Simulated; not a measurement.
What PBE and r²SCAN cost for Na2Al16

The system is a slab of composition Na2Al16. A run at the r²SCAN level (18 atoms, 6×6×1 k mesh) needed 3.4 s, on one NVIDIA H100 GPU and 2 threads of an AMD EPYC 7R13 (Zen 3). Every run below took under ten seconds.

Cell: 18 atoms, edges of 5.728, 5.728 and 22.575 Å, angles of 90°. Single points with forces, run with an electronic-structure code. Settings: a 6×6×1 k mesh; no spin polarisation. Each one ran with one NVIDIA H100 GPU and 2 threads of an AMD EPYC 7R13 (Zen 3).

Method  Basis        Gap (eV)  Largest force (eV/Å)  Wall time
LDA     PAW, 420 eV  none      0.093                 1.7 s
PBE     PAW, 420 eV  none      0.108                 1.9 s
r²SCAN  PAW, 500 eV  none      0.062                 3.4 s

No ratio to PBE is drawn for r²SCAN, since the runs differ in settings.

Each time is the wall time of a single run on a host shared with other jobs, which makes it rough. Other jobs may have used the GPU too. The program was a development build of December 2026, and later builds may differ in speed. The results hold for the settings shown, and need not be converged.
